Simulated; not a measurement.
Timings for TaSi40H23O8Cl4: PBE, HSE06 and more

The system is a slab of composition TaSi40H23O8Cl4. A run at the HSE06-D3(BJ) level (76 atoms, 1×1×1 k mesh) needed 4.1 min, on 8 threads of an AMD EPYC (Zen 3). Every run below took under five minutes.

Cell: 76 atoms, edges of 10.862, 10.862 and 24.070 Å, angles of 90°. Single points, computed with an electronic-structure code. Settings: a 1×1×1 k mesh; no spin polarisation.

Method        Basis        Gap (eV)  Largest force (eV/Å)  Wall time  Hardware                                            Notes
PBE           PAW, 420 eV  1.34      0.390                 4.8 s      1 × NVIDIA H100 + 4 threads, AMD EPYC 7R13 (Zen 3)  also forces
r²SCAN        PAW, 500 eV  1.58      0.515                 6.7 s      1 × NVIDIA H100 + 4 threads, AMD EPYC 7R13 (Zen 3)  also forces
HSE06-D3(BJ)  PAW, 420 eV  2.09      –                     4.1 min    8 threads, AMD EPYC (Zen 3)
HSE06-D3(BJ)  PAW, 420 eV  2.09      –                     13 s       1 × NVIDIA H100 + 4 threads, AMD EPYC 7R13 (Zen 3)

No ratio to PBE is drawn for r²SCAN, HSE06-D3(BJ) (CPU) or HSE06-D3(BJ) (GPU), since the runs differ in hardware or settings. The gap is 0.75 eV wider with HSE06-D3(BJ) (CPU) than with PBE.

The HSE06-D3(BJ) (CPU) run was launched with:
    dft run input.yaml --threads 8 --pin off --max-ram 15360MiB --backend cpu --events-out ev --progress --plain --runs-dir out

Each time is the wall time of a single run on a host shared with other jobs, which makes it rough. Other jobs may have used the GPU too. The program was a development build of December 2026, and later builds may differ in speed. Gaps lie between the cell's highest filled and lowest empty level on the k mesh. The results hold for the settings shown, and need not be converged.
